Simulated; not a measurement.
# CH2MgP at 3 levels of theory: results, times and hardware

CH2MgP has 5 atoms, and is taken here with a charge of −1 and with spin multiplicity 1. A run at the CCSD(T)/def2-TZVPPD level (154 basis functions) took 67 s, on 1 thread of an Intel Xeon at 2.5 GHz (Skylake/Cascade Lake). Every run below took under five minutes.

Neighbour distances: Mg–P 2.76 Å, C–P 1.69 Å, C–H 1.10 to 1.11 Å. Single points, run with an electronic-structure code. Each run used 1 thread of an Intel Xeon at 2.5 GHz (Skylake/Cascade Lake).

| Method | Basis | Energy (hartree) | Correlation energy (hartree) | HOMO–LUMO gap (eV) | Wall time | Notes |
| --- | --- | --- | --- | --- | --- | --- |
| PBE0 | def2-TZVPD (133 functions) | −580.46390 | – | 2.37 | 8.1 s | also forces |
| CCSD(T) | def2-TZVPPD (154 functions) | −579.94779 | −0.58047 | – | 67 s | 7 frozen orbitals |

No cost ratio is given, since the runs differ in settings. The highest filled level lies above zero in at least one run, where the extra charge is then held only by the finite basis.

Another geometry was used too. Neighbour distances: Mg–P 2.44 Å, C–P 1.68 Å, C–H 1.09 Å. Single point, run with an electronic-structure code. Settings: def2-SVPD (81 functions); no search from other starts. r²SCAN-D4 took 4.8 s on 1 thread of an Intel Xeon at 2.5 GHz (Skylake/Cascade Lake). Result: energy −580.42987 hartree.

The CCSD(T)/def2-TZVPPD run was launched with `dft run input.yaml --threads 1 --pin off --max-ram 2610MiB --events-out events.jsonl --progress --plain --runs-dir runs`.

Each time is the wall time of a single run on a host shared with other jobs, which makes it rough. The program was a development build of December 2026, and later builds may differ in speed. Unless noted, its times include a search for a lower state from other starts. The results hold for the settings shown, and need not be converged.
